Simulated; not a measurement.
What r²SCAN and CCSD(T) cost for C2H3MgNaO

C2H3MgNaO has 8 atoms, and is taken here as neutral and with spin multiplicity 1. A run at the CCSD(T)/def2-SVP level (90 basis functions) needed 27 s, on 1 thread of an Intel Xeon at 2.5 GHz (Skylake/Cascade Lake). Every run below took under a minute.

Neighbour distances include: Na–Mg 3.12 Å, Mg–O 2.08 Å, Na–O 2.30 Å, Mg–C 2.20 to 2.34 Å. Single points, computed with an electronic-structure code. Hardware for each run: 1 thread of an Intel Xeon at 2.5 GHz (Skylake/Cascade Lake).

Method   Basis                       Energy (hartree)  Correlation energy (hartree)  Wall time  Notes
MP2      def2-TZVPP (199 functions)  −514.80733        −0.94949                      17 s       5 frozen orbitals
CCSD(T)  def2-SVP (90 functions)     −514.10254        −0.55407                      27 s       5 frozen orbitals

No ratio is drawn from the two times, since the runs differ in settings.

Another geometry was used too. Neighbour distances include: Na–Mg 2.82 Å, Mg–O 1.94 Å, Na–O 2.00 Å, Mg–C 2.18 to 2.23 Å. Single point, run with an electronic-structure code. Settings: def2-SVP (90 functions); no search from other starts. r²SCAN-D4 took 5.1 s on 1 thread of an Intel Xeon at 2.5 GHz (Skylake/Cascade Lake). Result: energy −515.21673 hartree.

The CCSD(T)/def2-SVP run was launched with:
    dft run input.yaml --threads 1 --pin off --max-ram 2610MiB --events-out events.jsonl --progress --plain --runs-dir runs

Times are wall-clock times, each measured once on a shared host, where other jobs can slow it. The program was a development build of December 2026, and later builds may differ in speed. Unless noted, its times include a search for a lower state from other starts. The results hold for the settings shown, and need not be converged.
